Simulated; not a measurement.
# BNH5O2Br: results and run times by method

BNH5O2Br has 10 atoms, and is taken here as neutral and with spin multiplicity 1. A geometry optimisation at the r²SCANh/def2-SVP level (113 basis functions) took 57 s, on 4 threads of an Intel Xeon Platinum 8488C (Sapphire Rapids). Every run below took under a minute.

Neighbour distances at the start: B–Br 2.01 Å, B–O 1.35 Å, O–H 0.96 Å, N–H 1.02 to 1.04 Å. No bond of normal length joins BH2O2Br and NH3, which come within 2.63 Å. Geometry optimisation, run with an electronic-structure code. Settings: def2-SVP (113 functions). r²SCANh took 57 s on 4 threads of an Intel Xeon Platinum 8488C (Sapphire Rapids). Result: energy −2806.74026 hartree, dipole 7.93 D.

Neighbour distances at the start: B–Br 2.02 Å, B–O 1.36 Å, O–H 0.97 Å, N–H 1.03 to 1.04 Å. No bond of normal length joins BH2O2Br and NH3, which come within 2.65 Å. Geometry optimisation, run with an electronic-structure code. Settings: def2-SVP (113 functions). PBE took 6.3 s on 2 threads of an Intel Xeon 6975P-C (Granite Rapids). Result: energy −2806.21260 hartree, dipole 4.56 D.

The r²SCANh run was launched with `dft run input.yaml --threads 4 --pin off --max-ram 5120MiB --backend cpu --events-out ev --progress --plain --runs-dir out`.

Each time is the wall time of a single run on a shared host, where other jobs can slow it. The program was a development build of December 2026, and later builds may differ in speed. Unless noted, its times include a search for a lower state from other starts. The results hold for the settings shown, and need not be converged.
